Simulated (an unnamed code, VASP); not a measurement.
# What PBE and HSE06 cost for PaH2

The system is a crystal of composition PaH2. A run at the HSE06 level (3 atoms, 8×8×8 k mesh) finished in 2.7 min in the unnamed code, on 2 threads of an Arm Neoverse V1, building on an earlier run.

Cell: 3 atoms, space group Fm-3m, edges of 3.804 Å, angles of 60°, 12.97 Å³ per atom. Single points with forces, stress and populations, run with the unnamed code. Settings: plane waves to 420 eV with PAW. Hardware for each run: 2 threads of an Arm Neoverse V1.

| Method | k mesh | Gap (eV) | Pressure (GPa) | Net moment (μB) | Wall time | Notes |
| --- | --- | --- | --- | --- | --- | --- |
| PBE+U | 10×10×10 | none | −6.2 | – | 3.1 s | U = 3 eV on Pa; no spin polarisation |
| HSE06 | 8×8×8 | none | −4.1 | 1.17 | 2.7 min | spin-polarised; started from an earlier run; also fields on a grid |

No cost ratio is given, since the runs differ in settings.

Another cell: 3 atoms, space group Fm-3m, edges of 3.739 Å, angles of 60°, 12.32 Å³ per atom. Single points with populations, computed with VASP 6.6.1. Settings: a 12×12×12 k mesh; spin-polarised. Each run used 1 MPI rank on an Intel Xeon.

| Method | Basis | Gap (eV) | Pressure (GPa) | Net moment (μB) | Notes |
| --- | --- | --- | --- | --- | --- |
| PBE | PAW (H, Pa), 500 eV | none | −0.2 | 1.06 | also fields on a grid |
| r²SCAN | PAW (H, Pa), 800 eV | none | 1.0 | 1.20 |  |

The HSE06 run was launched with `dft run input.yaml --threads 2 --pin off --max-ram 3072MiB --backend cpu --events-out ev --progress --plain --runs-dir out`.

Times are wall-clock times, each measured once on a host shared with other jobs, which makes it rough. The unnamed code was a development build of December 2026, and later builds may differ in speed. With spin, its times can include a search for a lower state. Results belong to these settings; their convergence is not shown here.
